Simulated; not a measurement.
# BaTe2: results and run times by method

The system is a crystal of composition BaTe2. A relaxation of cell and atoms at the r²SCAN+rVV10 level (3 atoms, 8×8×8 k mesh) needed 6.9 min, on 2 threads of an AMD EPYC 7R13 (Zen 3).

Starting cell: 3 atoms, space group R3m, edges of 8.222 Å, angles of 27.9°, 35.83 Å³ per atom. Relaxation of cell and atoms, run with an electronic-structure code. Settings: plane waves to 500 eV with PAW; an 8×8×8 k mesh; no spin polarisation. r²SCAN+rVV10 took 6.9 min on 2 threads of an AMD EPYC 7R13 (Zen 3). Result: relaxed volume 48.14 Å³/atom, gap 1.38 eV.

Starting cell: 3 atoms, space group R3m, edges of 5.913 Å, angles of 56.7°, 44.99 Å³ per atom. Relaxation of cell and atoms, run with an electronic-structure code. Further output: fields on a grid. Settings: plane waves to 420 eV with PAW; a 12×12×12 k mesh; no spin polarisation. PBE took 1.8 min on 1 thread of an Intel Xeon 6975P-C (Granite Rapids). Result: relaxed volume 45.14 Å³/atom, no gap.

The r²SCAN+rVV10 run was launched with `dft run input.yaml --threads 2 --pin off --max-ram 18432MiB --backend cpu --events-out ev --progress --plain --runs-dir out`.

Times are wall-clock times, each measured once on a host shared with other jobs, which makes it rough. The times of the program are those of a development build of December 2026. Gaps are read on the k mesh, which can miss the band edges. The results hold for the settings shown, and need not be converged.
